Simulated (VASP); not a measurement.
# Timings for BiN: PBE and r²SCAN

The system is a crystal of composition BiN. A run at the r²SCAN level (4 atoms, 10×10×6 k mesh) needed 15 min in VASP, with 1 MPI rank on an Intel Xeon.

Starting cell: 4 atoms, space group P6_3/mmc, edges of 3.303, 3.303 and 8.788 Å, angles of 90°, 90° and 120°, 20.76 Å³ per atom. Relaxation of cell and atoms, run with VASP 6.6.1. Settings: plane waves to 600 eV with PAW (Bi_d, N); a 5×5×2 k mesh; no spin polarisation. PBE took 8.7 min with 1 MPI rank on an AMD EPYC (Zen 5). Result: relaxed volume 20.40 Å³/atom, gap 0.62 eV.

Another cell: 4 atoms, space group P6_3/mmc, edges of 3.937, 3.937 and 5.446 Å, angles of 90°, 90° and 120°, 18.28 Å³ per atom. Single point with forces and stress, computed with VASP 6.6.1. Settings: plane waves to 660 eV with PAW (Bi_d, N); a 10×10×6 k mesh; no spin polarisation. r²SCAN took 15 min with 1 MPI rank on an Intel Xeon. Result: no gap, pressure −5.2 GPa.

The time of r²SCAN includes a first step with PBE, which took 4.9 min.

Each step of the r²SCAN run was launched with `mpirun -np 1 vasp_std > vasp.out`.

Times are wall-clock times, each measured once on a shared host, where other jobs can slow it. Gaps are read on the k mesh, which can miss the band edges. Results belong to these settings; their convergence is not shown here.
